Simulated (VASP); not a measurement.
# How long does r²SCAN take for MgRe3?

The system is a crystal of composition MgRe3. A relaxation of cell and atoms at the r²SCAN level (4 atoms, 5×5×5 k mesh) finished in 3.3 min in VASP, with 1 MPI rank on an Intel Xeon Platinum 8488C (Sapphire Rapids). Every run below took under five minutes.

Starting cell: 4 atoms, space group Fm-3m, edges of 4.405 Å, angles of 60°, 15.11 Å³ per atom. Relaxations of cell and atoms, computed with VASP 6.6.1. Settings: no spin polarisation.
- LDA (plane waves to 600 eV with PAW (Mg, Re); 6×6×6 mesh): 79 s with 1 MPI rank on an Intel Xeon Platinum 8259CL (Cascade Lake); relaxed volume 14.41 Å³/atom, no gap
- PBE (plane waves to 600 eV with PAW (Mg, Re); 6×6×6 mesh): 73 s with 1 MPI rank on an Intel Xeon Platinum 8259CL (Cascade Lake); relaxed volume 15.04 Å³/atom, no gap
- r²SCAN (plane waves to 660 eV with PAW (Mg, Re); 5×5×5 mesh): 3.3 min with 1 MPI rank on an Intel Xeon Platinum 8488C (Sapphire Rapids); relaxed volume 14.81 Å³/atom, no gap

No ratio to PBE is drawn for r²SCAN, since the runs differ in hardware and settings. The time of r²SCAN includes a first relaxation with PBE, which took 35 s.

Each step of the r²SCAN run was launched with `mpirun -np 1 vasp_std > vasp.out`.

Each time is the wall time of a single run on a shared host, where other jobs can slow it. Results belong to these settings; their convergence is not shown here.
